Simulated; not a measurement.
# Timings for B2H3OF: PBE, CCSD(T) and more

B2H3OF has 7 atoms, and is taken here with a charge of +1 and with spin multiplicity 2. A run at the CCSD(T)/def2-TZVPP level (166 basis functions) took 2.4 min, on 2 threads of an Arm Neoverse V1. Every run below took under five minutes.

Neighbour distances: B–F 1.32 Å, B–O 1.36 Å, B–H 1.19 to 1.20 Å. Single points, run with an electronic-structure code. Settings: unrestricted. Each run used 2 threads of an Arm Neoverse V1.

| Method | Basis | Energy (hartree) | Correlation energy (hartree) | Wall time | Notes |
| --- | --- | --- | --- | --- | --- |
| PBE-D4 | def2-TZVPP (166 functions) | −226.11644 | – | 2.9 s |  |
| r²SCAN-D4 | def2-TZVPP (166 functions) | −226.26140 | – | 6.0 s |  |
| B3LYP-D4 | def2-TZVPP (166 functions) | −226.38599 | – | 3.4 s |  |
| PBE0-D4 | def2-TZVPP (166 functions) | −226.11562 | – | 3.2 s |  |
| ωB97M-V | def2-TZVPP (166 functions) | −226.28575 | – | 11 s |  |
| B2PLYP | def2-TZVPP (166 functions) | −226.21098 | – | 8.0 s | 4 frozen orbitals |
| MP2 | def2-QZVPP (318 functions) | −225.93538 | −0.68679 | 56 s | 4 frozen orbitals |
| CCSD(T) | def2-TZVPP (166 functions) | −225.93638 | −0.69899 | 2.4 min | 4 frozen orbitals |

No ratio to PBE-D4/def2-TZVPP is drawn for the higher levels, because of different settings or searches for a lower state. The T1 diagnostic reaches 0.054, so coupled cluster is less dependable here than usual.

The CCSD(T)/def2-TZVPP run was launched with `dft run in.yaml --threads 2 --pin off --events-out ev --progress --plain --max-ram 4352MiB`.

Times are wall-clock times, each measured once on a shared host, where other jobs can slow it. The times of the program are those of a development build of December 2026. Unless noted, its times include a search for a lower state from other starts. The results hold for the settings shown, and need not be converged.
